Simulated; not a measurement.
HSeSO at 6 levels of theory: results, times and hardware

HSeSO (SMILES [O][Se]S) has 4 atoms, and is taken here as neutral and with spin multiplicity 2. A run at the PBE0-D4/def2-TZVPP level (135 basis functions) took 4.5 s, on 8 threads of an Arm Neoverse N1. Every run below took under a minute.

Neighbour distances: Se–S 2.31 Å, Se–O 1.98 Å, S–H 1.33 Å. The geometry need not be a minimum. Single points with forces, run with an electronic-structure code. Settings: def2-TZVPP (135 functions); unrestricted. Each run used 8 threads of an Arm Neoverse N1.

Method      Energy (hartree)  Dipole (D)  Wall time
BLYP-D4     −2875.57989       2.19        2.3 s
PBE-D4      −2874.93324       2.11        2.3 s
r²SCAN-D4   −2875.44870       1.90        5.5 s
PBE0-D4     −2875.01472       1.72        4.5 s
r²SCANh-D4  −2875.43177       1.73        7.5 s
ωB97M-V     −2875.33298       1.69        20 s

No ratio to PBE-D4 is drawn for the higher levels, because of searches for a lower state.

The PBE0-D4 run was launched with:
    dft run in.yaml --threads 8 --pin off --events-out ev --progress --plain --max-ram 10444MiB

Times are wall-clock times, each measured once on a shared host, where other jobs can slow it. The times of the program are those of a development build of December 2026. Unless noted, its times include a search for a lower state from other starts. Results belong to these settings; their convergence is not shown here.
